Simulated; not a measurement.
# What revPBE and CCSD(T) cost for Si2H5S

Si2H5S (SMILES [SiH2]S[SiH3]) has 8 atoms, and is taken here as neutral and with spin multiplicity 2. A run at the CCSD(T)/def2-SVP level (79 basis functions) finished in 4.8 s, on 1 thread of an Intel Xeon 6975P-C (Granite Rapids). Every run below took under a minute.

Neighbour distances: Si–S 2.15 to 2.16 Å, Si–H 1.49 to 1.50 Å. Single points, computed with an electronic-structure code. Settings: unrestricted. Hardware for each run: 1 thread of an Intel Xeon 6975P-C (Granite Rapids).

| Method | Basis | Energy (hartree) | Correlation energy (hartree) | Dipole (D) | Wall time | Notes |
| --- | --- | --- | --- | --- | --- | --- |
| PBE0 | def2-TZVPD (177 functions) | −979.82045 | – | 0.85 | 7.5 s | also forces |
| MP2 | def2-TZVPP (196 functions) | −978.75907 | −0.40912 | – | 5.1 s | 15 frozen orbitals |
| CCSD(T) | def2-SVP (79 functions) | −978.38185 | −0.37870 | – | 4.8 s | 15 frozen orbitals |

No ratio to PBE0/def2-TZVPD is drawn for MP2/def2-TZVPP or CCSD(T)/def2-SVP, since the runs differ in settings.

Neighbour distances at the start: Si–S 2.08 to 2.11 Å, Si–H 1.46 to 1.54 Å. Geometry optimisations, run with an electronic-structure code. Settings: def2-SVP (79 functions); unrestricted.

| Method | Energy (hartree) | Dipole (D) | Wall time | Hardware |
| --- | --- | --- | --- | --- |
| revPBE | −979.66837 | 1.00 | 13 s | 2 threads, Intel Xeon Platinum 8488C (Sapphire Rapids) |
| PBE0 | −979.47574 | 1.06 | 20 s | 2 threads, AMD EPYC 7B13 (Zen 3) |

No cost ratio is given, since the runs differ in hardware and settings.

Another geometry was used too. Neighbour distances: Si–S 2.15 Å, Si–H 1.45 to 1.46 Å. Single point, run with an electronic-structure code. Settings: def2-SVP (79 functions); unrestricted; no search from other starts. r²SCAN-D4 took 2.1 s on 1 thread of an Intel Xeon 6975P-C (Granite Rapids). Result: energy −979.77974 hartree.

The CCSD(T)/def2-SVP run was launched with `dft run input.yaml --threads 1 --pin off --max-ram 2610MiB --events-out events.jsonl --progress --plain --runs-dir runs`.

Each time is the wall time of a single run on a host shared with other jobs, which makes it rough. The times of the program are those of a development build of December 2026. Unless noted, its times include a search for a lower state from other starts. The results hold for the settings shown, and need not be converged.
